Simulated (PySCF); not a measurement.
C5H5NO2S: results and run times by method

C5H5NO2S (SMILES COc1nc(C=O)cs1) has 14 atoms, and is taken here as neutral and with spin multiplicity 1. An NMR calculation at the PBE0/pcSseg-1 level (185 basis functions) finished in 63 s in PySCF, on 1 thread of an Intel Xeon Platinum 8259CL (Cascade Lake). Every run below took under five minutes.

Neighbour distances include: C–S 1.72 to 1.77 Å, C–O 1.21 to 1.42 Å, C–N 1.28 to 1.37 Å, C–C 1.37 to 1.46 Å. NMR calculations, run with PySCF 2.14.0 (with in-house routines). Settings: pcSseg-1 (185 functions); density fitting. Each one ran with 1 thread of an Intel Xeon Platinum 8259CL (Cascade Lake).

Method   Mean C shielding (ppm)  Mean H shielding (ppm)  HOMO–LUMO gap (eV)  Wall time  Notes
LC-ωPBE  43.4                    25.61                   9.75                46 s       continuum solvent, cyclohexane
PBE0     44.6                    25.60                   5.14                63 s       also field gradients and fields on a grid

No ratio is drawn from the two times, since the runs differ in settings.

Times are wall-clock times, each measured once on a shared host, where other jobs can slow it. Results belong to these settings; their convergence is not shown here.
